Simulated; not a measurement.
What HF and r²SCAN cost for CH3Al2FGe

CH3Al2FGe has 8 atoms, and is taken here as neutral and with spin multiplicity 1. A run at the r²SCAN-D4/def2-SVP level (111 basis functions) needed 1.8 s, on 2 threads of an Arm Neoverse V2.

Neighbour distances include: Al–Ge 2.55 Å, Ge–C 1.98 Å, Al–Al 2.56 Å, Al–F 1.67 Å. Single points, computed with an electronic-structure code. Each run used 2 threads of an Arm Neoverse V2.

Method     Basis                     Energy (hartree)  Wall time  Notes
r²SCAN-D4  def2-SVP (111 functions)  −2700.97299       1.8 s      no search from other starts
HF         STO-3G (49 functions)     −2666.87797       0.30 s

No cost ratio is given, since the runs differ in settings.

The r²SCAN-D4/def2-SVP run was launched with:
    dft run input.yaml --threads 2 --pin off --max-ram 4350MiB --events-out events.jsonl --progress --plain --runs-dir runs

Each time is the wall time of a single run on a shared host, where other jobs can slow it. The program was a development build of December 2026, and later builds may differ in speed. Unless noted, its times include a search for a lower state from other starts. Results belong to these settings; their convergence is not shown here.
